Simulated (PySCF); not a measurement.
# What LDA and PBE0 cost for C4HClN2Se

C4HClN2Se (SMILES N#Cc1nc[se]c1Cl) has 9 atoms, and is taken here as neutral and with spin multiplicity 1. A TDDFT calculation at the PBE0/def2-SVPD level (196 basis functions) needed 26 s in PySCF, on 1 thread of an Arm Neoverse V2.

Neighbour distances include: C–Se 1.87 to 1.89 Å, C–Cl 1.70 Å, C–N 1.15 to 1.36 Å, C–C 1.38 to 1.41 Å. TDDFT calculations with polarisability, computed with PySCF 2.14.0 (with in-house routines). Settings: density fitting. Each one ran with 1 thread of an Arm Neoverse V2.

| Method | Basis | Lowest singlet excitation (eV) | HOMO–LUMO gap (eV) | Wall time | Notes |
| --- | --- | --- | --- | --- | --- |
| LDA | 6-311G** (184 functions) | 4.21 | 3.67 | 20 s | 6 singlets and 2 triplets; Tamm–Dancoff |
| PBE0 | def2-SVPD (196 functions) | 4.84 | 5.48 | 26 s | 6 singlets and 2 triplets |

No ratio is drawn from the two times, since the runs differ in settings.

Each time is the wall time of a single run on a host shared with other jobs, which makes it rough. The results hold for the settings shown, and need not be converged.
